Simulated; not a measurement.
The cost of calculations on CH2SSn

CH2SSn (SMILES [CH]1[S][SnH-]1) has 5 atoms, and is taken here with a charge of −1 and with spin multiplicity 2. A run at the r²SCAN-D4/def2-SVPD level (95 basis functions) needed 8.1 s, on 2 threads of an AMD EPYC (Zen 3). Every run below took under ten seconds.

Neighbour distances include: Sn–S 2.54 Å, Sn–C 2.16 Å, C–S 1.74 Å, Sn–H 1.93 Å. Single points, run with an electronic-structure code. Settings: unrestricted. Hardware for each run: 2 threads of an AMD EPYC (Zen 3).

Method     Basis                     Energy (hartree)  Wall time  Notes
r²SCAN-D4  def2-SVPD (95 functions)  −651.66928        8.1 s      no search from other starts; core potential
HF         STO-3G (43 functions)     −6394.81272       4.8 s

No ratio is drawn from the two times, since the runs differ in settings.

The r²SCAN-D4/def2-SVPD run was launched with:
    dft run input.yaml --threads 2 --pin off --max-ram 4350MiB --events-out events.jsonl --progress --plain --runs-dir runs

Each time is the wall time of a single run on a host shared with other jobs, which makes it rough. The times of the program are those of a development build of December 2026. Unless noted, its times include a search for a lower state from other starts. The results hold for the settings shown, and need not be converged.
